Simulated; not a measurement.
# Ti8O15Cl at 3 levels of theory: results, times and hardware

The system is a supercell of composition Ti8O15Cl with a charge of −1 per cell. A run at the HSE06 level (24 atoms, 1×1×1 shifted k mesh) took 18 s, on 8 threads of an Intel Xeon Platinum 8259CL (Cascade Lake), building on an earlier run. Every run below took under a minute.

Cell: 24 atoms, edges of 7.597, 7.597 and 5.545 Å, angles of 110°, 110° and 90°, 11.67 Å³ per atom. Single points with forces, computed with an electronic-structure code. Settings: a 1×1×1 shifted k mesh; no spin polarisation. Each run used 8 threads of an Intel Xeon Platinum 8259CL (Cascade Lake).

| Method | Basis | Gap (eV) | Largest force (eV/Å) | Wall time | Notes |
| --- | --- | --- | --- | --- | --- |
| PBE | PAW (an earlier set), 550 eV | 0.22 | 0.021 | 3.4 s |  |
| r²SCAN | PAW (an earlier set), 500 eV | 0.24 | 0.158 | 5.0 s |  |
| HSE06 | PAW (an earlier set), 420 eV | 0.80 | 0.361 | 18 s | started from an earlier run; also populations and analysis of states |

No ratio to PBE is drawn for r²SCAN or HSE06, since the runs differ in settings. At one k point in this cell, the results of HSE06 may be off.

The HSE06 run was launched with `dft run input.yaml --threads 8 --pin off --max-ram 19783MiB --backend cpu --events-out ev --progress --plain --runs-dir out`.

Times are wall-clock times, each measured once on a host shared with other jobs, which makes it rough. The program was a development build of December 2026, and later builds may differ in speed. Gaps lie between the cell's highest filled and lowest empty level on the k mesh. The 1×1×1 mesh is coarse, and a denser one would cost more. Results belong to these settings; their convergence is not shown here.
